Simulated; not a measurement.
# The cost of calculations on CH4O2S

CH4O2S (SMILES OC(O)S) has 8 atoms, and is taken here as neutral and with spin multiplicity 1. A run at the CCSD(T)/def2-TZVP level (154 basis functions) took 27 s, on 2 threads of an Arm Neoverse V1. Every run below took under a minute.

Neighbour distances include: C–S 1.87 Å, C–O 1.40 to 1.41 Å, S–H 1.36 Å, O–H 0.98 Å. Single points, run with an electronic-structure code. Each run used 2 threads of an Arm Neoverse V1.
- PBE0 (def2-TZVPD, 199 functions; also forces): 4.5 s; energy −588.89406 hartree, HOMO–LUMO gap 7.16 eV, dipole 1.53 D
- CCSD(T) (def2-TZVP, 154 functions; 8 frozen orbitals): 27 s; energy −588.40912 hartree, correlation energy −0.88137 hartree

No cost ratio is given, since the runs differ in settings.

Another geometry was used too. Neighbour distances include: C–S 1.84 Å, C–O 1.37 to 1.39 Å, S–H 1.33 Å, O–H 0.97 Å. Single point, computed with an electronic-structure code. Settings: def2-SVP (80 functions); no search from other starts. r²SCAN-D4 took 1.2 s on 2 threads of an Arm Neoverse V1. Result: energy −588.74381 hartree.

The CCSD(T)/def2-TZVP run was launched with `dft run input.yaml --threads 2 --pin off --max-ram 4350MiB --events-out events.jsonl --progress --plain --runs-dir runs`.

Each time is the wall time of a single run on a host shared with other jobs, which makes it rough. The program was a development build of December 2026, and later builds may differ in speed. Unless noted, its times include a search for a lower state from other starts. Results belong to these settings; their convergence is not shown here.
